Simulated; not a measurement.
# How long does CCSD(T) take for BHO2?

BHO2 has 4 atoms, and is taken here as neutral and with spin multiplicity 3, which need not be its ground state. A run at the CCSD(T)/def2-QZVPP level (201 basis functions) needed 5.7 min, on 4 threads of an Arm Neoverse V1. Every run below took under ten minutes.

Neighbour distances: B–O 1.21 to 1.32 Å, O–H 0.96 Å. Single points, computed with an electronic-structure code. Settings: unrestricted.

| Method | Basis | Energy (hartree) | Correlation energy (hartree) | Wall time | Hardware | Notes |
| --- | --- | --- | --- | --- | --- | --- |
| BLYP | def2-QZVPP (201 functions) | −175.80407 | – | 29 s | 1 thread, Arm Neoverse V1 |  |
| PBE | def2-QZVPP (201 functions) | −175.62731 | – | 27 s | 1 thread, Arm Neoverse V1 |  |
| B97M-V | def2-QZVPP (201 functions) | −175.77896 | – | 75 s | 1 thread, Arm Neoverse V1 |  |
| r²SCAN | def2-QZVPP (201 functions) | −175.72608 | – | 57 s | 1 thread, Arm Neoverse V1 |  |
| HF | def2-QZVPP (201 functions) | −174.93023 | – | 25 s | 1 thread, Arm Neoverse V1 |  |
| B3LYP | def2-QZVPP (201 functions) | −175.82111 | – | 15 s | 1 thread, Arm Neoverse V1 |  |
| PBE0 | def2-QZVPP (201 functions) | −175.61368 | – | 16 s | 1 thread, Arm Neoverse V1 |  |
| ωB97M-V | def2-QZVPP (201 functions) | −175.75372 | – | 45 s | 1 thread, Arm Neoverse V1 |  |
| B2PLYP | def2-QZVPP (201 functions) | −175.70019 | – | 27 s | 1 thread, Arm Neoverse V1 | 3 frozen orbitals |
| CCSD(T) | def2-TZVPP (107 functions) | −175.46868 | −0.54612 | 60 s | 1 × NVIDIA H100 + 2 threads, AMD EPYC 7R13 (Zen 3) | 3 frozen orbitals |
| CCSD(T) | def2-QZVPP (201 functions) | −175.51671 | −0.58647 | 5.7 min | 4 threads, Arm Neoverse V1 | 3 frozen orbitals |

No ratio to PBE/def2-QZVPP is drawn for the higher levels, because of different hardware or settings or searches for a lower state. The T1 diagnostic reaches 0.055, so coupled cluster is less dependable here than usual.

The CCSD(T)/def2-QZVPP run was launched with `dft run in.yaml --threads 4 --pin off --events-out ev --progress --plain --max-ram 9574MiB`.

Times are wall-clock times, each measured once on a host shared with other jobs, which makes it rough. Other jobs may have used the GPU too. The program was a development build of December 2026, and later builds may differ in speed. Unless noted, its times include a search for a lower state from other starts. The results hold for the settings shown, and need not be converged.
